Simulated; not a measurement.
# VS2 at 2 levels of theory: results, times and hardware

The system is a crystal of composition VS2. A relaxation of cell and atoms at the r²SCAN level (3 atoms, 12×12×12 k mesh) took 3.9 min, on 1 thread of a virtual AMD Turin (Zen 5).

Starting cell: 3 atoms, space group R3m, edges of 6.613 Å, angles of 27.9°, 18.65 Å³ per atom. Relaxation of cell and atoms, run with an electronic-structure code. Further output: populations. Settings: plane waves to 500 eV with PAW; a 12×12×12 k mesh; spin-polarised. r²SCAN took 3.9 min on 1 thread of a virtual AMD Turin (Zen 5). Result: relaxed volume 18.59 Å³/atom, gap 0.10 eV, net moment 1.00 μB.

Starting cell: 6 atoms, space group R3m, edges of 11.436 Å, angles of 16.2°, 16.85 Å³ per atom. Relaxation of cell and atoms, computed with an electronic-structure code. Further output: populations. Settings: plane waves to 420 eV with PAW; a 6×6×6 k mesh; spin-polarised. PBE-D3(BJ) took 4.1 min on 1 thread of an Arm Neoverse V1. Result: relaxed volume 15.86 Å³/atom, no gap, net moment 0.16 μB.

The r²SCAN run was launched with `dft run input.yaml --threads 1 --pin off --max-ram 2560MiB --backend cpu --events-out ev --progress --plain --runs-dir out`.

Times are wall-clock times, each measured once on a host shared with other jobs, which makes it rough. The program was a development build of December 2026, and later builds may differ in speed. With spin, its times can include a search for a lower state. Gaps are read on the k mesh, which can miss the band edges. Some runs may not have reached the lowest state. Results belong to these settings; their convergence is not shown here.
